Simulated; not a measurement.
# The cost of calculations on CH3FSi2

CH3FSi2 has 7 atoms, and is taken here as neutral and with spin multiplicity 1. A run at the CCSD(T)/def2-TZVPP level (188 basis functions) took 14 s, on 2 threads of an AMD EPYC 9R45 (Zen 5). Every run below took under a minute.

Neighbour distances include: Si–Si 2.18 Å, Si–F 1.59 Å, Si–C 1.69 to 1.88 Å, Si–H 1.49 Å. Single points, run with an electronic-structure code. Settings: def2-TZVPP (188 functions). Each one ran with 2 threads of an AMD EPYC 9R45 (Zen 5).

| Method | Energy (hartree) | Correlation energy (hartree) | HOMO–LUMO gap (eV) | Wall time | Notes |
| --- | --- | --- | --- | --- | --- |
| PBE-D4 | −718.34538 | – | – | 0.90 s |  |
| r²SCAN-D4 | −718.66775 | – | – | 1.6 s |  |
| B3LYP-D4 | −718.83184 | – | – | 1.0 s |  |
| PBE0-D4 | −718.39915 | – | 5.10 | 1.1 s |  |
| ωB97M-V | −718.69861 | – | – | 2.9 s |  |
| CCSD(T) | −717.65122 | −0.69782 | – | 14 s | 12 frozen orbitals |

At the same numerical settings on the same kind of machine, ωB97M-V took about 1.8 times as long as r²SCAN-D4, and CCSD(T) about 8.8 times.

The CCSD(T) run was launched with `dft run in.yaml --threads 2 --pin off --events-out ev --progress --plain --max-ram 4352MiB`.

Each time is the wall time of a single run on a host shared with other jobs, which makes it rough. The times of the program are those of a development build of December 2026. Unless noted, its times include a search for a lower state from other starts. The results hold for the settings shown, and need not be converged.
